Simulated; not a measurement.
CHNSi: results and run times by method

CHNSi has 4 atoms, and is taken here as neutral and with spin multiplicity 3, which need not be its ground state. A run at the CCSD(T)/def2-QZVPP level (214 basis functions) needed 51 s, on 4 threads of an Arm Neoverse V1. Every run below took under five minutes.

Neighbour distances: Si–N 2.10 Å, Si–C 1.95 Å, C–N 1.24 Å, N–H 1.01 Å. Single points, run with an electronic-structure code.

Method            Basis                       Energy (hartree)  Correlation energy (hartree)  Wall time  Hardware                                            Notes
BLYP              cc-pVDZ (51 functions)      −382.77513        –                             3.4 s      1 thread, Intel Xeon at 2.5 GHz                     unrestricted
PBE               cc-pVDZ (51 functions)      −382.54116        –                             3.9 s      1 thread, Intel Xeon at 2.5 GHz                     unrestricted
r²SCAN            cc-pVDZ (51 functions)      −382.71795        –                             6.5 s      1 thread, Intel Xeon at 2.5 GHz                     unrestricted
HF                cc-pVDZ (51 functions)      −381.70113        –                             3.8 s      1 thread, Intel Xeon at 2.5 GHz                     unrestricted
B3LYP             cc-pVDZ (51 functions)      −382.81390        –                             5.5 s      1 thread, Intel Xeon at 2.5 GHz                     unrestricted
HSE06             cc-pVDZ (51 functions)      −382.55499        –                             6.5 s      1 thread, Intel Xeon at 2.5 GHz                     unrestricted
PBE0              cc-pVDZ (51 functions)      −382.56583        –                             5.5 s      1 thread, Intel Xeon at 2.5 GHz                     unrestricted
B2PLYP            cc-pVDZ (51 functions)      −382.57761        –                             9.0 s      1 thread, Intel Xeon at 2.5 GHz                     7 frozen orbitals; unrestricted
RPA@PBE           cc-pVDZ (51 functions)      −382.23159        −0.56253                      7.1 s      1 thread, Intel Xeon at 2.5 GHz                     7 frozen orbitals; unrestricted
SC-NEVPT2(10,10)  cc-pVDZ (51 functions)      −382.02150        –                             37 s       1 thread, Intel Xeon at 2.5 GHz                     frozen core; restricted open-shell
CCSD(T)           cc-pVDZ (51 functions)      −382.07843        −0.37729                      18 s       1 thread, Intel Xeon at 2.5 GHz                     7 frozen orbitals; unrestricted
CCSD(T)           def2-TZVPP (118 functions)  −382.19167        −0.45547                      13 s       1 × NVIDIA H100 + 2 threads, AMD EPYC 7R13 (Zen 3)  7 frozen orbitals; unrestricted
CCSD(T)           def2-QZVPP (214 functions)  −382.22945        −0.48093                      51 s       4 threads, Arm Neoverse V1                          7 frozen orbitals; unrestricted
CCSDT(Q)          cc-pVDZ (51 functions)      −382.08128        −0.38014                      2.7 min    1 thread, Intel Xeon at 2.5 GHz                     7 frozen orbitals; unrestricted

No ratio to PBE/cc-pVDZ is drawn for the higher levels, because of different hardware or settings or searches for a lower state. CCSDT(Q)/cc-pVDZ lies 2.85 millihartree below CCSD(T)/cc-pVDZ. A busy host probably lengthened several of these runs.

Another geometry was used too. Neighbour distances: Si–N 2.13 Å, Si–C 2.02 Å, C–N 1.22 Å, N–H 1.00 Å. The geometry need not be a minimum. Single points, computed with an electronic-structure code. Settings: cc-pVDZ (51 functions); unrestricted. Each run used 1 thread of an Intel Xeon at 2.5 GHz.

Method  Energy (hartree)  Correlation energy (hartree)  Wall time  Notes
PBE     −382.54017        –                             4.5 s
MP2     −382.03206        −0.32988                      11 s       7 frozen orbitals; also forces

No cost ratio is given, since the runs differ in settings. A busy host probably lengthened the run of PBE.

The CCSD(T)/def2-QZVPP run was launched with:
    dft run in.yaml --threads 4 --pin off --events-out ev --progress --plain --max-ram 9574MiB

Each time is the wall time of a single run on a shared host, where other jobs can slow it. Other jobs may have used the GPU too. The program was a development build of December 2026, and later builds may differ in speed. Unless noted, its times include a search for a lower state from other starts. The results hold for the settings shown, and need not be converged.
